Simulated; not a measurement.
C4H6F2O2S: results and run times by method

C4H6F2O2S (SMILES O=S1(=O)CCC(F)C1F) has 15 atoms, and is taken here as neutral and with spin multiplicity 1. A run at the r²SCAN-D4/def2-SVP level (160 basis functions) needed 2.5 s, on 4 threads of an Arm Neoverse V1.

Neighbour distances include: S–O 1.43 Å, C–S 1.82 to 1.87 Å, C–F 1.35 to 1.37 Å, C–C 1.51 to 1.53 Å. Single points, run with an electronic-structure code. Hardware for each run: 4 threads of an Arm Neoverse V1.

Method     Basis                     Energy (hartree)  Wall time  Notes
r²SCAN-D4  def2-SVP (160 functions)  −903.49694        2.5 s      no search from other starts
HF         STO-3G (55 functions)     −889.66885        0.28 s

No cost ratio is given, since the runs differ in settings.

The r²SCAN-D4/def2-SVP run was launched with:
    dft run input.yaml --threads 4 --pin off --max-ram 7830MiB --events-out events.jsonl --progress --plain --runs-dir runs

Each time is the wall time of a single run on a shared host, where other jobs can slow it. The times of the program are those of a development build of December 2026. Unless noted, its times include a search for a lower state from other starts. Results belong to these settings; their convergence is not shown here.
